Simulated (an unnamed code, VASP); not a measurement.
# Ba3Au6 at 2 levels of theory: results, times and hardware

The system is a slab of composition Ba3Au6. A run at the r²SCAN level (9 atoms, 4×4×1 k mesh) needed 20 min in VASP, with 1 MPI rank on an AMD EPYC (Zen 5).

Cell: 9 atoms, edges of 6.328, 4.804 and 20.293 Å, angles of 90°, 90° and 67.7°. Single point with forces and stress, computed with VASP 6.6.1. Settings: plane waves to 440 eV with PAW (Au, Ba_sv); a 4×4×1 k mesh; no spin polarisation. r²SCAN took 20 min with 1 MPI rank on an AMD EPYC (Zen 5). Result: no gap, largest force 0.995 eV/Å.

The forces show that the atoms are well away from equilibrium. The time of r²SCAN includes a first step with PBE, which took 5.2 min.

Another structure of this composition, at the start: 9 atoms, edges of 4.880, 4.232 and 26.269 Å, angles of 90°. Relaxation of the atoms, run with the unnamed code. Further output: fields on a grid. Settings: plane waves to 420 eV with PAW; a 7×8×1 k mesh; no spin polarisation; PBE. Result: no gap.

Each step of the r²SCAN run was launched with `mpirun -np 1 vasp_std > vasp.out`.

Each time is the wall time of a single run on a shared host, where other jobs can slow it. The unnamed code was a development build of December 2026. The results hold for the settings shown, and need not be converged.
